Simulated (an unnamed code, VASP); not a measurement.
# Timings for CsH: PBE, G₀W₀@PBE and more

The system is a crystal of composition CsH. A run at the G₀W₀@PBE level (2 atoms, 4×4×4 k mesh) finished in 2.2 min in the unnamed code, on 2 threads of an Intel Xeon at 2.5 GHz (Skylake/Cascade Lake).

Cell: 2 atoms, space group Pm-3m, edges of 3.813 Å, angles of 90°, 27.72 Å³ per atom. Single points, computed with the unnamed code. Settings: no spin polarisation.

| Method | Basis | k mesh | Gap (eV) | Pressure (GPa) | Correlation energy (eV/atom) | Wall time | Hardware | Notes |
| --- | --- | --- | --- | --- | --- | --- | --- | --- |
| PBE | PAW, 420 eV | 4×4×4 | 2.68 | 0.4 | – | 0.59 s | 4 threads, Arm Neoverse N1 | also forces and stress |
| PBEsol | PAW, 420 eV | 4×4×4 | 2.46 | −0.9 | – | 0.61 s | 4 threads, Arm Neoverse N1 | also forces and stress |
| r²SCAN | PAW, 500 eV | 6×6×6 | 3.18 | 0.0 | – | 4.9 s | 2 threads, Intel Xeon at 2.5 GHz (Skylake/Cascade Lake) | also forces, stress, bands on a path and fields on a grid |
| HF | PAW, 420 eV | 4×4×4 | 10.00 | 2.9 | – | 21 s | 2 threads, Arm Neoverse V1 | also forces, stress, bands on a path and fields on a grid |
| HSE06 | PAW, 420 eV | 4×4×4 | 3.62 | 0.2 | – | 9.3 s | 4 threads, Arm Neoverse N1 | also forces and stress |
| PBE0 | PAW, 420 eV | 4×4×4 | 4.31 | 0.2 | – | 53 s | 2 threads, Intel Xeon at 2.5 GHz (Skylake/Cascade Lake) | also forces, stress and bands on a path |
| RPA@PBE | norm-conserving potentials, 980 eV | 4×4×4 | – | – | −6.934 | 40 s | 1 × NVIDIA H100 + 2 threads, AMD EPYC 7R13 (Zen 3) | response to 186 eV, extrapolated |
| G₀W₀@LDA | PAW, 420 eV | 4×4×4 | 4.31 | – | – | 7.7 s | 2 threads, AMD EPYC 9R45 (Zen 5) | 208 empty bands; screening to 140 eV; contour deformation |
| G₀W₀@PBE | PAW, 420 eV | 4×4×4 | 4.44 | – | – | 2.2 min | 2 threads, Intel Xeon at 2.5 GHz (Skylake/Cascade Lake) | 410 empty bands; screening to 220 eV; contour deformation |
| G₀W₀@r²SCAN | PAW, 500 eV | 4×4×4 | 4.80 | – | – | 7.3 s | 1 × NVIDIA H100 + 2 threads, AMD EPYC 7R13 (Zen 3) | 589 empty bands; screening to 260 eV; contour deformation |

No ratio to PBE is drawn for the higher levels, because of different hardware or settings or a very short run. From PBE to HSE06 the gap goes from 2.68 to 3.62 eV. The 4.31 eV of G₀W₀@LDA is a quasiparticle gap; its starting point has 2.30 eV.

Another cell: 2 atoms, space group Pm-3m, edges of 3.818 Å, angles of 90°, 27.84 Å³ per atom. Single points, computed with VASP 6.6.1. Settings: no spin polarisation.

| Method | Basis | k mesh | Gap (eV) | Pressure (GPa) | Notes |
| --- | --- | --- | --- | --- | --- |
| LDA | PAW (Cs_sv, H), 520 eV | 8×8×8 | 2.27 | −1.9 | also field gradients |
| r²SCAN | PAW (Cs_sv, H), 520 eV | 8×8×8 | 3.15 | 0.0 | also field gradients |
| PBE0 | PAW (Cs_sv, H), 400 eV | 4×4×4 | 4.29 | −0.1 | also fields on a grid |
| G₀W₀@PBE | PAW (Cs_sv_GW, H_GW), 450 eV | 4×4×4 | 4.46 | – | 349 bands; screening to 150 eV; PRECFOCK = Fast |
| evGW₀@PBE | PAW (Cs_sv_GW, H_GW), 500 eV | 3×3×3 | 6.20 | – | 131 bands; screening to 100 eV; 4 iterations; PRECFOCK = Fast |

The gap is 0.88 eV wider with r²SCAN than with LDA. The 4.46 eV of G₀W₀@PBE is a quasiparticle gap; its starting point has 2.67 eV. r²SCAN and PBE0 include a first step with PBE.

Starting cell: 2 atoms, space group Pm-3m, edges of 3.813 Å, angles of 90°, 27.72 Å³ per atom. Relaxation of cell and atoms, run with VASP 6.6.1. Settings: plane waves to 500 eV with PAW (Cs_sv, H); a 4×4×4 k mesh; no spin polarisation; HSE06. Result: relaxed volume 28.21 Å³/atom, gap 3.54 eV.

HSE06 includes a first relaxation with PBE.

Starting cell: 2 atoms, space group Pm-3m, edges of 3.818 Å, angles of 90°, 27.84 Å³ per atom. Relaxations of cell and atoms, run with VASP 6.6.1. Settings: no spin polarisation.

| Method | Basis | k mesh | Relaxed volume (Å³/atom) | Gap (eV) |
| --- | --- | --- | --- | --- |
| PBE | PAW (Cs_sv, H), 600 eV | 5×5×5 | 28.85 | 3.23 |
| r²SCAN | PAW (Cs_sv, H), 550 eV | 12×12×12 | 27.89 | 3.15 |

r²SCAN includes a first relaxation with PBE.

The G₀W₀@PBE (unnamed code) run was launched with `dft run input.yaml --threads 2 --pin off --max-ram 2211MiB --backend cpu --events-out ev --progress --plain --runs-dir out`.

Times are wall-clock times, each measured once on a shared host, where other jobs can slow it. Other jobs may have used the GPU too. The times of the unnamed code are those of a development build of December 2026. Gaps are read on the k mesh, which can miss the band edges. Results belong to these settings; their convergence is not shown here.
